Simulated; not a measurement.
# Cs7MoSn8I24: results and run times by method

The system is a supercell of composition Cs7MoSn8I24 with a charge of +2 per cell. A run at the HSE06 level (40 atoms, 1×1×1 shifted k mesh) needed 53 s, on one NVIDIA GB200 GPU and 8 threads of an Arm Neoverse V2. Every run below took under a minute.

Cell: 40 atoms, edges of 12.314 Å, angles of 90°, 46.69 Å³ per atom. Single points with forces, populations and analysis of states, run with an electronic-structure code. Settings: a 1×1×1 shifted k mesh; spin-polarised; symmetry off. Each run used one NVIDIA GB200 GPU and 8 threads of an Arm Neoverse V2.

| Method | Basis | Gap (eV) | Largest force (eV/Å) | Net moment (μB) | Wall time |
| --- | --- | --- | --- | --- | --- |
| r²SCAN | PAW, 500 eV | 0.96 | 0.446 | 3.00 | 9.1 s |
| HSE06 | PAW, 420 eV | – | 0.302 | – | 53 s |

No ratio is drawn from the two times, since the runs differ in settings. At one k point in this cell, the results of HSE06 may be off.

The HSE06 run was launched with `dft run in.yaml --threads 8 --pin off --max-ram 118750MiB --runs-dir r --events-out ev --progress --plain --backend cuda --devices 0, --max-vram 170GiB`.

Each time is the wall time of a single run on a shared host, where other jobs can slow it. Other jobs may have used the GPU too. The program was a development build of December 2026, and later builds may differ in speed. With spin, its times can include a search for a lower state. Gaps lie between the cell's highest filled and lowest empty level on the k mesh. The results hold for the settings shown, and need not be converged.
